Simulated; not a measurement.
# C4H6Mg: results and run times by method

C4H6Mg has 11 atoms, and is taken here as neutral and with spin multiplicity 1. A run at the r²SCAN-D4/def2-SVP level (104 basis functions) finished in 1.5 s, on 2 threads of an Intel Xeon at 2.7 GHz. Every run below took under ten seconds.

Neighbour distances: Mg–C 2.07 to 2.44 Å, C–C 1.50 Å, C–H 1.08 to 1.10 Å. Single points, computed with an electronic-structure code. Each run used 2 threads of an Intel Xeon at 2.7 GHz.

| Method | Basis | Energy (hartree) | Wall time | Notes |
| --- | --- | --- | --- | --- |
| r²SCAN-D4 | def2-SVP (104 functions) | −355.70199 | 1.5 s | no search from other starts |
| HF | STO-3G (35 functions) | −350.10938 | 0.24 s |  |

No cost ratio is given, since the runs differ in settings.

The r²SCAN-D4/def2-SVP run was launched with `dft run input.yaml --threads 2 --pin off --max-ram 4350MiB --events-out events.jsonl --progress --plain --runs-dir runs`.

Times are wall-clock times, each measured once on a host shared with other jobs, which makes it rough. The times of the program are those of a development build of December 2026. Unless noted, its times include a search for a lower state from other starts. The results hold for the settings shown, and need not be converged.
